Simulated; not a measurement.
# Ge31Si31 at 2 levels of theory: results, times and hardware

The system is a supercell of composition Ge31Si31. A run at the HSE06 level (62 atoms, 1×1×1 shifted k mesh) needed 44 s, on one NVIDIA H100 GPU and 4 threads of an AMD EPYC 7R13 (Zen 3). Every run below took under a minute.

Cell: 62 atoms, edges of 11.079 Å, angles of 90°, 21.94 Å³ per atom. Single point with forces, populations and analysis of states, run with an electronic-structure code. Settings: plane waves to 420 eV with PAW; a 1×1×1 shifted k mesh; no spin polarisation; symmetry off. HSE06 took 44 s on one NVIDIA H100 GPU and 4 threads of an AMD EPYC 7R13 (Zen 3). Result: largest force 0.177 eV/Å.

At one k point in this cell, the results of HSE06 may be off.

Starting cell: 62 atoms, edges of 11.079 Å, angles of 90°, 21.94 Å³ per atom. Its atoms' positions may differ from those above. Relaxation of the atoms, computed with an electronic-structure code. Further output: populations and fields on a grid. Settings: plane waves to 420 eV with PAW; a 1×1×1 shifted k mesh; no spin polarisation; symmetry off. PBEsol took 19 s on one NVIDIA H100 GPU and 4 threads of an AMD EPYC 7R13 (Zen 3). Result: gap 0.23 eV.

The HSE06 run was launched with `dft run in.yaml --threads 4 --pin off --max-ram 42750MiB --runs-dir r --events-out ev --progress --plain --backend cuda --devices 0, --max-vram 37GiB`.

Times are wall-clock times, each measured once on a shared host, where other jobs can slow it. Other jobs may have used the GPU too. The times of the program are those of a development build of December 2026. Gaps lie between the cell's highest filled and lowest empty level on the k mesh. The results hold for the settings shown, and need not be converged.
